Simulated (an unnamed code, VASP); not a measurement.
# What PBE and HSE06 cost for GaAl3N4

The system is a crystal of composition GaAl3N4. A run at the HSE06 level (8 atoms, 4×4×4 k mesh) finished in 43 s in the unnamed code, on 4 threads of an Arm Neoverse V1.

Cell: 8 atoms, space group P-43m, edges of 4.401 Å, angles of 90°, 10.66 Å³ per atom. Single points with forces, stress and bands on a path, run with the unnamed code. Settings: no spin polarisation. Hardware for each run: 4 threads of an Arm Neoverse V1.

| Method | Basis | k mesh | Gap (eV) | Pressure (GPa) | Largest force (eV/Å) | Wall time | Notes |
| --- | --- | --- | --- | --- | --- | --- | --- |
| PBE | PAW, 420 eV | 6×6×6 | 3.45 | 5.0 | 0.078 | 3.4 s |  |
| r²SCAN | PAW, 500 eV | 6×6×6 | 4.01 | 0.0 | 0.000 | 4.7 s |  |
| HSE06 | PAW, 420 eV | 4×4×4 | 4.63 | −0.5 | 0.027 | 43 s |  |
| PBE0 | PAW, 420 eV | 4×4×4 | 5.36 | −0.6 | 0.030 | 43 s | also fields on a grid |

No ratio to PBE is drawn for r²SCAN, HSE06 or PBE0, since the runs differ in settings.

Starting cell: 8 atoms, space group P-43m, edges of 4.407 Å, angles of 90°, 10.70 Å³ per atom. Relaxations of cell and atoms, run with VASP 6.6.1. Settings: plane waves to 600 eV with PAW (Al, Ga_d, N); a 6×6×6 k mesh; no spin polarisation.

| Method | Relaxed volume (Å³/atom) | Gap (eV) |
| --- | --- | --- |
| LDA | 10.47 | 3.36 |
| r²SCAN+rVV10 | 10.62 | 3.97 |

The cell relaxes to 10.62 Å³ per atom with r²SCAN+rVV10, against 10.47 with LDA.

The HSE06 run was launched with `dft run input.yaml --threads 4 --pin off --max-ram 5529MiB --backend cpu --events-out ev --progress --plain --runs-dir out`.

Times are wall-clock times, each measured once on a host shared with other jobs, which makes it rough. The times of the unnamed code are those of a development build of December 2026. Gaps are read on the k mesh, which can miss the band edges. The results hold for the settings shown, and need not be converged.
